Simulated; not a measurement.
# Timings for SiSbH5O2Cl: HF and r²SCAN

SiSbH5O2Cl (SMILES [Cl][SbH2].[H][O+]=[SiH]O) has 10 atoms, and is taken here with a charge of +1 and with spin multiplicity 1. A run at the r²SCAN-D4/def2-SVP level (115 basis functions) took 1.1 s, on 2 threads of an Intel Xeon 6975P-C (Granite Rapids).

Neighbour distances include: Sb–Cl 2.40 Å, Si–O 1.55 to 1.56 Å, Sb–H 1.70 to 1.71 Å, Si–H 1.43 Å. No bond of normal length joins SbH2Cl and SiH3O2, which come within 1.86 Å. Single points, run with an electronic-structure code. Each one ran with 2 threads of an Intel Xeon 6975P-C (Granite Rapids).

| Method | Basis | Energy (hartree) | HOMO–LUMO gap (eV) | Wall time | Notes |
| --- | --- | --- | --- | --- | --- |
| r²SCAN-D4 | def2-SVP (115 functions) | −1142.81351 | 3.54 | 1.1 s | no search from other starts; core potential |
| HF | STO-3G (60 functions) | −7142.00114 | – | 0.32 s |  |

No ratio is drawn from the two times, since the runs differ in settings.

The r²SCAN-D4/def2-SVP run was launched with `dft run input.yaml --threads 2 --pin off --max-ram 4350MiB --events-out events.jsonl --progress --plain --runs-dir runs`.

Each time is the wall time of a single run on a host shared with other jobs, which makes it rough. The program was a development build of December 2026, and later builds may differ in speed. Unless noted, its times include a search for a lower state from other starts. The results hold for the settings shown, and need not be converged.
